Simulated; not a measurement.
What PBE and CCSD(T) cost for AlNH

AlNH has 3 atoms, and is taken here as neutral and with spin multiplicity 6, which need not be its ground state. A run at the CCSD(T)/def2-QZVPP level (157 basis functions) took 11 s, on 4 threads of an Arm Neoverse V1. Every run below took under a minute.

Neighbour distances: Al–N 1.92 Å, Al–H 1.61 Å. Single points, computed with an electronic-structure code.

Method         Basis                       Energy (hartree)  Correlation energy (hartree)  Dipole (D)  Wall time  Hardware                    Notes
PBE            6-31G (24 functions)        −297.22130        –                             –           0.72 s     1 thread, Arm Neoverse V2   unrestricted
B97M-V         6-31G (24 functions)        −297.36093        –                             –           2.1 s      1 thread, Arm Neoverse V2   unrestricted
r²SCAN         6-31G (24 functions)        −297.37937        –                             1.95        1.4 s      1 thread, Arm Neoverse V2   unrestricted; also forces
HF             6-31G (24 functions)        −296.70610        –                             –           0.12 s     1 thread, Arm Neoverse V2   unrestricted
B3LYP          6-31G (24 functions)        −297.44356        –                             –           0.66 s     1 thread, Arm Neoverse V2   unrestricted
HSE06          6-31G (24 functions)        −297.24277        –                             –           0.81 s     1 thread, Arm Neoverse V2   unrestricted
ωB97M-V        6-31G (24 functions)        −297.37959        –                             2.28        3.5 s      1 thread, Arm Neoverse V2   unrestricted; also forces
B2PLYP         6-31G (24 functions)        −297.23143        –                             –           0.69 s     1 thread, Arm Neoverse V2   6 frozen orbitals; unrestricted
RPA@PBE        6-31G (24 functions)        −296.83973        −0.16545                      –           0.93 s     1 thread, Arm Neoverse V2   6 frozen orbitals; unrestricted
MRCISD+Q(9,7)  6-31G (24 functions)        −296.77294        –                             –           0.60 s     1 thread, Arm Neoverse V2   frozen core; restricted open-shell
CCSD(T)        6-31G (24 functions)        −296.77581        −0.06971                      –           0.57 s     1 thread, Arm Neoverse V2   6 frozen orbitals; unrestricted; also forces
CCSD(T)        def2-QZVPP (157 functions)  −296.96834        −0.19159                      –           11 s       4 threads, Arm Neoverse V1  6 frozen orbitals; unrestricted
CCSDT(Q)       6-31G (24 functions)        −296.77643        −0.07032                      –           1.8 s      1 thread, Arm Neoverse V2   6 frozen orbitals; unrestricted
CCSDTQ         6-31G (24 functions)        −296.77644        −0.07033                      –           19 s       1 thread, Arm Neoverse V2   6 frozen orbitals; unrestricted
full CI        6-31G (24 functions)        −296.77636        –                             –           24 s       1 thread, Arm Neoverse V2   6 frozen orbitals; restricted open-shell

No ratio to PBE/6-31G is drawn for the higher levels, because of different hardware or settings or searches for a lower state. CCSDTQ/6-31G lies 0.63 millihartree below CCSD(T)/6-31G.

The CCSD(T)/def2-QZVPP run was launched with:
    dft run in.yaml --threads 4 --pin off --events-out ev --progress --plain --max-ram 9574MiB

Times are wall-clock times, each measured once on a host shared with other jobs, which makes it rough. The times of the program are those of a development build of December 2026. Unless noted, its times include a search for a lower state from other starts. Results belong to these settings; their convergence is not shown here.
